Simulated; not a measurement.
What PBE and CCSD(T) cost for MgS2

MgS2 has 3 atoms, and is taken here with a charge of −1 and with spin multiplicity 2. A run at the CCSD(T)/def2-TZVPPD level (137 basis functions) needed 13 s, on 4 threads of an Arm Neoverse V1, building on an earlier run. Every run below took under a minute.

Neighbour distances: S–S 2.17 Å, Mg–S 2.35 Å. Single points, run with an electronic-structure code. Settings: unrestricted; no search from other starts. Hardware for each run: 4 threads of an Arm Neoverse V1.

Method        Basis                        Energy (hartree)  Correlation energy (hartree)  Wall time  Notes
PBE-D4        def2-TZVPD (127 functions)   −996.12207        –                             1.4 s      started from an earlier run
revPBE-D4     def2-TZVPD (127 functions)   −996.39957        –                             1.4 s      started from an earlier run
r²SCAN-D4     def2-TZVPD (127 functions)   −996.50226        –                             3.4 s      started from an earlier run
HF            6-31G (39 functions)         −994.64071        –                             0.15 s
CAM-B3LYP-D4  def2-TZVPD (127 functions)   −996.59886        –                             2.1 s      started from an earlier run
LC-ωPBE       def2-TZVPD (127 functions)   −996.26588        –                             2.0 s      started from an earlier run
r²SCAN0-D4    def2-TZVPD (127 functions)   −996.48651        –                             3.9 s      started from an earlier run
MP2           def2-TZVPD (127 functions)   −995.31074        −0.53408                      1.0 s      11 frozen orbitals; started from an earlier run
RPA@PBE       def2-TZVPD (127 functions)   −995.61090        −0.87043                      2.0 s      11 frozen orbitals; started from an earlier run
CCSD(T)       def2-TZVPPD (137 functions)  −995.37156        −0.59481                      13 s       11 frozen orbitals; started from an earlier run

No ratio to PBE-D4/def2-TZVPD is drawn for the higher levels, because of different settings or a start from an earlier run. The highest filled level lies above zero in at least one run, where the extra charge is then held only by the finite basis.

The CCSD(T)/def2-TZVPPD run was launched with:
    dft run in.yaml --threads 4 --pin off --events-out ev --progress --plain --max-ram 3916MiB

Times are wall-clock times, each measured once on a host shared with other jobs, which makes it rough. The times of the program are those of a development build of December 2026. Results belong to these settings; their convergence is not shown here.
